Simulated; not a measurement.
What PBE and r²SCAN cost for KMgF3

The system is a crystal of composition KMgF3. A run at the r²SCAN level (10 atoms, 8×8×4 k mesh) finished in 1.7 min, on 1 thread of an Arm Neoverse N1. Every run below took under five minutes.

Starting cell: 10 atoms, space group Cmcm, edges of 5.661, 5.661 and 8.261 Å, angles of 90°, 90° and 145.2°, 15.12 Å³ per atom. Relaxation of cell and atoms, computed with an electronic-structure code. Settings: plane waves to 420 eV with PAW; a 4×4×2 k mesh; no spin polarisation. PBE took 53 s on 1 thread of an Arm Neoverse N1. Result: relaxed volume 13.76 Å³/atom, gap 6.53 eV.

Another cell: 10 atoms, space group Cmcm, edges of 5.842, 5.842 and 7.754 Å, angles of 90°, 90° and 148.8°, 13.72 Å³ per atom. Single point with forces and stress, run with an electronic-structure code. Settings: plane waves to 500 eV with PAW; an 8×8×4 k mesh; no spin polarisation. r²SCAN took 1.7 min on 1 thread of an Arm Neoverse N1. Result: gap 7.41 eV, pressure −3.5 GPa, largest force 0.143 eV/Å.

The r²SCAN run was launched with:
    dft run input.yaml --threads 1 --pin off --max-ram 2560MiB --backend cpu --events-out ev --progress --plain --runs-dir out

Each time is the wall time of a single run on a shared host, where other jobs can slow it. The times of the program are those of a development build of December 2026. Gaps are read on the k mesh, which can miss the band edges. The results hold for the settings shown, and need not be converged.
